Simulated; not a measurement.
# Timings for CH2KO: PBE, CCSD(T) and more

CH2KO (SMILES C=O.[K+]) has 5 atoms, and is taken here with a charge of +1 and with spin multiplicity 1. A run at the CCSD(T)/def2-TZVPPD level (147 basis functions) needed 18 s, on 2 threads of an Arm Neoverse V1.

Neighbour distances: C–O 1.21 Å, C–H 1.10 Å. No bond of normal length joins K and CH2O, which come within 3.87 Å. Single points, computed with an electronic-structure code. Settings: def2-TZVPPD (147 functions). Hardware for each run: 2 threads of an Arm Neoverse V1.

| Method | Energy (hartree) | Correlation energy (hartree) | HOMO–LUMO gap (eV) | Wall time | Notes |
| --- | --- | --- | --- | --- | --- |
| PBE-D4 | −713.96647 | – | – | 1.7 s |  |
| r²SCAN-D4 | −714.21794 | – | – | 3.6 s |  |
| B3LYP-D4 | −714.33597 | – | – | 2.3 s |  |
| PBE0-D4 | −714.01642 | – | 5.95 | 1.9 s |  |
| ωB97M-V | −714.25022 | – | – | 8.0 s |  |
| CCSD(T) | −713.52632 | −0.58472 | – | 18 s | 7 frozen orbitals |

On like hardware and at like settings, r²SCAN-D4 took about 2.1 times as long as PBE-D4, ωB97M-V about 4.7 times and CCSD(T) about 10 times.

The CCSD(T) run was launched with `dft run in.yaml --threads 2 --pin off --events-out ev --progress --plain --max-ram 5222MiB`.

Times are wall-clock times, each measured once on a host shared with other jobs, which makes it rough. The program was a development build of December 2026, and later builds may differ in speed. Unless noted, its times include a search for a lower state from other starts. Results belong to these settings; their convergence is not shown here.
